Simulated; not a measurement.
# The cost of calculations on GeBr2

GeBr2 has 3 atoms, and is taken here with a charge of −1 and with spin multiplicity 2. A run at the CCSD(T)/def2-SVPD level (120 basis functions) needed 31 s, on 4 threads of an Intel Xeon at 2.5 GHz, building on an earlier run.

Neighbour distances: Ge–Br 2.53 Å. Single points, run with an electronic-structure code. Settings: unrestricted; no search from other starts. Hardware for each run: 4 threads of an Intel Xeon at 2.5 GHz.

| Method | Basis | Energy (hartree) | Correlation energy (hartree) | Wall time | Notes |
| --- | --- | --- | --- | --- | --- |
| PBE-D4 | def2-TZVPD (168 functions) | −7224.38922 | – | 5.0 s | started from an earlier run |
| B97M-V | def2-TZVPD (168 functions) | −7224.14705 | – | 16 s | started from an earlier run |
| r²SCAN-D4 | def2-TZVPD (168 functions) | −7225.43162 | – | 11 s | started from an earlier run; also forces |
| HF | 6-31G (81 functions) | −7219.27985 | – | 2.4 s |  |
| BHLYP-D4 | def2-TZVPD (168 functions) | −7225.44042 | – | 10 s | started from an earlier run |
| CAM-B3LYP-D4 | def2-TZVPD (168 functions) | −7225.84500 | – | 12 s | started from an earlier run |
| PBE0-D4 | def2-TZVPD (168 functions) | −7224.61627 | – | 9.6 s | started from an earlier run |
| MP2 | def2-TZVPD (168 functions) | −7221.12390 | −0.77560 | 9.0 s | 27 frozen orbitals; started from an earlier run |
| RPA@PBE | def2-TZVPD (168 functions) | −7221.45086 | −1.15929 | 7.5 s | 27 frozen orbitals; started from an earlier run |
| CCSD(T) | def2-SVPD (120 functions) | −7220.16252 | −0.70310 | 31 s | 27 frozen orbitals; started from an earlier run |

No ratio to PBE-D4/def2-TZVPD is drawn for the higher levels, because of different settings or a start from an earlier run. The highest filled level lies above zero in at least one run, where the extra charge is then held only by the finite basis.

The CCSD(T)/def2-SVPD run was launched with `dft run in.yaml --threads 4 --pin off --events-out ev --progress --plain --max-ram 3916MiB`.

Times are wall-clock times, each measured once on a shared host, where other jobs can slow it. The program was a development build of December 2026, and later builds may differ in speed. Results belong to these settings; their convergence is not shown here.
